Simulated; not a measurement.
The cost of calculations on Si2N3H8F

Si2N3H8F (SMILES N[SiH2]N[SiH](N)F) has 14 atoms, and is taken here as neutral and with spin multiplicity 1. A run at the CCSD(T)/def2-TZVPP level (320 basis functions) took 4.3 s, on one NVIDIA H100 GPU and 2 threads of an AMD EPYC 7R13 (Zen 3). Every run below took under ten seconds.

Neighbour distances: Si–F 1.60 Å, Si–N 1.69 to 1.73 Å, Si–H 1.48 to 1.49 Å, N–H 1.00 to 1.01 Å. Single points, computed with an electronic-structure code. Hardware for each run: one NVIDIA H100 GPU and 2 threads of an AMD EPYC 7R13 (Zen 3).

Method     Basis                       Energy (hartree)  Correlation energy (hartree)  HOMO–LUMO gap (eV)  Dipole (D)  Wall time  Notes
PBE-D4     def2-TZVPP (320 functions)  −847.64477        –                             5.74                3.03        2.0 s      also forces
r²SCAN-D4  def2-TZVPP (320 functions)  −848.06129        –                             6.65                3.06        2.3 s      also forces
B3LYP-D4   def2-TZVPP (320 functions)  −848.30984        –                             7.46                3.06        2.0 s      also forces
PBE0-D4    def2-TZVPP (320 functions)  −847.71712        –                             8.01                –           1.8 s
ωB97X-V    def2-TZVPP (320 functions)  −848.06600        –                             12.38               –           2.3 s
B2PLYP     def2-TZVPP (320 functions)  −847.82236        –                             –                   –           2.4 s      14 frozen orbitals
MP2        def2-QZVPP (608 functions)  −846.92464        −1.22370                      –                   –           3.5 s      14 frozen orbitals
CCSD(T)    def2-TZVPP (320 functions)  −846.88735        −1.21885                      –                   –           4.3 s      14 frozen orbitals

No ratio to PBE-D4/def2-TZVPP is drawn for the higher levels, because of different settings or a GPU on a shared host.

The CCSD(T)/def2-TZVPP run was launched with:
    dft run in.yaml --threads 2 --pin off --events-out ev --progress --plain --max-ram 22528MiB --backend cuda --devices 0, --max-vram 18GiB

Times are wall-clock times, each measured once on a host shared with other jobs, which makes it rough. Other jobs may have used the GPU too. The times of the program are those of a development build of December 2026. Unless noted, its times include a search for a lower state from other starts. Results belong to these settings; their convergence is not shown here.
